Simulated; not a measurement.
# Timings for C2H5FGeO: LDA, CCSD(T) and more

C2H5FGeO (SMILES [CH3][GeH]1[O][CH]1F) has 10 atoms, and is taken here as neutral and with spin multiplicity 1. A run at the CCSD(T)/def2-TZVPP level (242 basis functions) needed 2.1 min, on 4 threads of an Intel Xeon Platinum 8375C (Ice Lake). Every run below took under five minutes.

Neighbour distances include: Ge–O 1.87 Å, Ge–C 1.92 to 1.94 Å, C–F 1.36 Å, C–O 1.37 Å. Single points, computed with an electronic-structure code. Each run used 4 threads of an Intel Xeon Platinum 8375C (Ice Lake).

| Method | Basis | Energy (hartree) | Correlation energy (hartree) | HOMO–LUMO gap (eV) | Dipole (D) | Wall time | Notes |
| --- | --- | --- | --- | --- | --- | --- | --- |
| LDA | def2-TZVPP (242 functions) | −2326.30836 | – | 4.21 | – | 1.2 s |  |
| revPBE-D4 | def2-TZVPP (242 functions) | −2331.15088 | – | 4.25 | – | 1.9 s |  |
| B97M-V | def2-TZVPP (242 functions) | −2330.92264 | – | 4.61 | – | 6.5 s |  |
| r²SCAN-D4 | def2-TZVPP (242 functions) | −2331.23816 | – | 4.61 | 3.50 | 3.9 s | also forces |
| BHLYP-D4 | def2-TZVPP (242 functions) | −2331.22278 | – | 8.14 | – | 3.1 s |  |
| HSE06-D4 | def2-TZVPP (242 functions) | −2330.82899 | – | 5.44 | – | 3.6 s |  |
| PBE0-D4 | def2-TZVPP (242 functions) | −2330.84059 | – | 6.21 | – | 2.9 s |  |
| B2PLYP | def2-TZVPP (242 functions) | −2330.82431 | – | – | – | 5.5 s | 13 frozen orbitals |
| MP2 | def2-QZVPP (467 functions) | −2329.84070 | −1.41256 | – | – | 19 s | 13 frozen orbitals |
| RPA@PBE | def2-TZVPP (242 functions) | −2329.98214 | −1.68673 | – | – | 4.1 s | 13 frozen orbitals |
| CCSD(T) | def2-TZVPP (242 functions) | −2329.52004 | −1.14556 | – | – | 2.1 min | 13 frozen orbitals |

With matching settings and hardware, B2PLYP/def2-TZVPP took about 4.4 times as long as LDA/def2-TZVPP, RPA@PBE/def2-TZVPP about 3.3 times and CCSD(T)/def2-TZVPP about 100 times. No ratio to LDA/def2-TZVPP is drawn for r²SCAN-D4/def2-TZVPP or MP2/def2-QZVPP, since the runs differ in settings.

Times are wall-clock times, each measured once on a shared host, where other jobs can slow it. The program was a development build of December 2026, and later builds may differ in speed. Unless noted, its times include a search for a lower state from other starts. Results belong to these settings; their convergence is not shown here.
